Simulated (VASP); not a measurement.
# The cost of calculations on Na2SO4

The system is a crystal of composition Na2SO4. A run at the r²SCAN level (14 atoms, 5×5×3 k mesh) needed 13 min in VASP, with 1 MPI rank on an Intel Xeon Platinum 8488C (Sapphire Rapids).

Cell: 14 atoms, space group Cmcm, edges of 5.219, 5.219 and 6.901 Å, angles of 90°, 90° and 115.5°, 12.12 Å³ per atom. Single points with forces, stress and field gradients, computed with VASP 6.6.1. Settings: plane waves to 520 eV with PAW (Na_pv, O, S); a 5×5×3 k mesh; no spin polarisation. Hardware for each run: 1 MPI rank on an Intel Xeon Platinum 8488C (Sapphire Rapids).
- PBE: 3.8 min; gap 5.38 eV, pressure 5.4 GPa, largest force 0.652 eV/Å
- r²SCAN: 13 min; gap 6.09 eV, pressure 0.3 GPa, largest force 0.031 eV/Å

On like hardware and at like settings, r²SCAN took about 3.5 times as long as PBE. The gap is 0.71 eV wider with r²SCAN than with PBE. The time of r²SCAN includes a first step with PBE, which took 2.5 min.

Each step of the r²SCAN run was launched with `mpirun -np 1 vasp_std > vasp.out`.

Times are wall-clock times, each measured once on a shared host, where other jobs can slow it. Gaps are read on the k mesh, which can miss the band edges. Results belong to these settings; their convergence is not shown here.
